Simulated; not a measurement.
# How long does r²SCAN take for CH5ISnZn?

CH5ISnZn has 9 atoms, and is taken here as neutral and with spin multiplicity 1. A run at the r²SCAN-D4/def2-SVP level (122 basis functions) took 2.7 s, on 2 threads of an Arm Neoverse V1.

Neighbour distances include: Sn–I 2.70 Å, Zn–Sn 3.01 Å, Sn–C 2.18 Å, Sn–H 1.71 to 1.72 Å. Single points, run with an electronic-structure code. Each run used 2 threads of an Arm Neoverse V1.
- r²SCAN-D4 (def2-SVP, 122 functions; no search from other starts; core potential): 2.7 s; energy −2332.37670 hartree
- HF (STO-3G, 82 functions): 20 s; energy −14611.56920 hartree

No cost ratio is given, since the runs differ in settings.

The r²SCAN-D4/def2-SVP run was launched with `dft run input.yaml --threads 2 --pin off --max-ram 4350MiB --events-out events.jsonl --progress --plain --runs-dir runs`.

Each time is the wall time of a single run on a shared host, where other jobs can slow it. The times of the program are those of a development build of December 2026. Unless noted, its times include a search for a lower state from other starts. Results belong to these settings; their convergence is not shown here.
